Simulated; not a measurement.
# Timings for C2H7GeIn: HF and r²SCAN

C2H7GeIn has 11 atoms, and is taken here as neutral and with spin multiplicity 1. A run at the r²SCAN-D4/def2-SVP level (121 basis functions) needed 6.9 s, on 2 threads of an Intel Xeon at 2.5 GHz (Skylake/Cascade Lake). Every run below took under ten seconds.

Neighbour distances: In–Ge 2.82 Å, Ge–C 2.03 to 2.04 Å, C–H 1.09 to 1.10 Å. No bond of normal length joins C2H6GeIn and H, which come within 2.09 Å. Single points, run with an electronic-structure code. Hardware for each run: 2 threads of an Intel Xeon at 2.5 GHz (Skylake/Cascade Lake).
- r²SCAN-D4 (def2-SVP, 121 functions; no search from other starts; core potential): 6.9 s; energy −2347.23504 hartree
- HF (STO-3G, 62 functions): 3.3 s; energy −7813.41537 hartree

No cost ratio is given, since the runs differ in settings.

The r²SCAN-D4/def2-SVP run was launched with `dft run input.yaml --threads 2 --pin off --max-ram 4350MiB --events-out events.jsonl --progress --plain --runs-dir runs`.

Each time is the wall time of a single run on a shared host, where other jobs can slow it. The program was a development build of December 2026, and later builds may differ in speed. Unless noted, its times include a search for a lower state from other starts. The results hold for the settings shown, and need not be converged.
